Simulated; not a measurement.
# The cost of calculations on C2H5FGaNO

C2H5FGaNO (SMILES NC(F)=[C](O)[GaH2]) has 11 atoms, and is taken here as neutral and with spin multiplicity 1. A run at the CCSD(T)/def2-SVP level (127 basis functions) finished in 12 s, on 4 threads of an Intel Xeon at 2.6 GHz. Every run below took under a minute.

Neighbour distances include: Ga–C 1.92 Å, C–F 1.33 Å, C–O 1.40 Å, C–N 1.36 Å. Single points, computed with an electronic-structure code. Hardware for each run: 4 threads of an Intel Xeon at 2.6 GHz.

| Method | Basis | Energy (hartree) | Correlation energy (hartree) | HOMO–LUMO gap (eV) | Dipole (D) | Wall time | Notes |
| --- | --- | --- | --- | --- | --- | --- | --- |
| BLYP-D4 | def2-TZVPP (273 functions) | −2234.00609 | – | 2.48 | – | 2.6 s |  |
| revPBE-D4 | def2-TZVPP (273 functions) | −2233.77515 | – | 2.56 | – | 2.0 s |  |
| B97M-V | def2-TZVPP (273 functions) | −2233.55280 | – | 2.83 | – | 8.0 s |  |
| r²SCAN-D4 | def2-TZVPP (273 functions) | −2233.82510 | – | 2.90 | 2.27 | 4.7 s | also forces |
| BHLYP-D4 | def2-TZVPP (273 functions) | −2233.80989 | – | 6.07 | – | 3.4 s |  |
| HSE06-D4 | def2-TZVPP (273 functions) | −2233.39254 | – | 3.58 | – | 3.8 s |  |
| PBE0-D4 | def2-TZVPP (273 functions) | −2233.40790 | – | 4.33 | – | 3.2 s |  |
| B2PLYP | def2-TZVPP (273 functions) | −2233.40442 | – | – | – | 6.5 s | 14 frozen orbitals |
| MP2 | def2-TZVPP (273 functions) | −2231.97165 | −1.24302 | – | – | 4.0 s | 14 frozen orbitals |
| RPA@PBE | def2-TZVPP (273 functions) | −2232.56513 | −1.92749 | – | – | 6.0 s | 14 frozen orbitals |
| CCSD(T) | def2-SVP (127 functions) | −2231.17730 | −1.06807 | – | – | 12 s | 14 frozen orbitals |

At the same numerical settings on the same kind of machine, B2PLYP/def2-TZVPP took about 2.5 times as long as BLYP-D4/def2-TZVPP, MP2/def2-TZVPP about 1.5 times and RPA@PBE/def2-TZVPP about 2.3 times. No ratio to BLYP-D4/def2-TZVPP is drawn for r²SCAN-D4/def2-TZVPP or CCSD(T)/def2-SVP, since the runs differ in settings.

The CCSD(T)/def2-SVP run was launched with `dft run in.yaml --threads 4 --pin off --events-out ev --progress --plain --max-ram 10444MiB`.

Times are wall-clock times, each measured once on a shared host, where other jobs can slow it. The program was a development build of December 2026, and later builds may differ in speed. Unless noted, its times include a search for a lower state from other starts. The results hold for the settings shown, and need not be converged.
